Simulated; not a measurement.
# How long does CCSD(T) take for C6H5Cl2F?

C6H5Cl2F (SMILES FC1(Cl)C=CC(Cl)=CC1) has 14 atoms, and is taken here as neutral and with spin multiplicity 1. A run at the CCSD(T)/def2-SVP level (159 basis functions) finished in 65 s, on 4 threads of an Arm Neoverse V1. Every run below took under five minutes.

Neighbour distances: C–Cl 1.75 to 1.84 Å, C–F 1.37 Å, C–C 1.34 to 1.52 Å, C–H 1.09 to 1.11 Å. Single points, computed with an electronic-structure code. Each one ran with 4 threads of an Arm Neoverse V1.
- PBE0 (def2-SVPD, 237 functions; also forces): 9.9 s; energy −1250.69325 hartree, HOMO–LUMO gap 5.14 eV, dipole 1.64 D
- MP2 (def2-TZVPP, 371 functions; 17 frozen orbitals): 20 s; energy −1250.25169 hartree, correlation energy −1.58127 hartree
- CCSD(T) (def2-SVP, 159 functions; 17 frozen orbitals): 65 s; energy −1249.32590 hartree, correlation energy −1.35132 hartree

No ratio to PBE0/def2-SVPD is drawn for MP2/def2-TZVPP or CCSD(T)/def2-SVP, since the runs differ in settings.

Another geometry was used too. Neighbour distances: C–Cl 1.73 to 1.82 Å, C–F 1.37 Å, C–C 1.33 to 1.52 Å, C–H 1.08 to 1.10 Å. Single point, run with an electronic-structure code. Settings: def2-SVP (159 functions); no search from other starts. r²SCAN-D4 took 2.9 s on 4 threads of an Arm Neoverse V1. Result: energy −1251.09341 hartree.

The CCSD(T)/def2-SVP run was launched with `dft run input.yaml --threads 4 --pin off --max-ram 7830MiB --events-out events.jsonl --progress --plain --runs-dir runs`.

Each time is the wall time of a single run on a shared host, where other jobs can slow it. The program was a development build of December 2026, and later builds may differ in speed. Unless noted, its times include a search for a lower state from other starts. The results hold for the settings shown, and need not be converged.
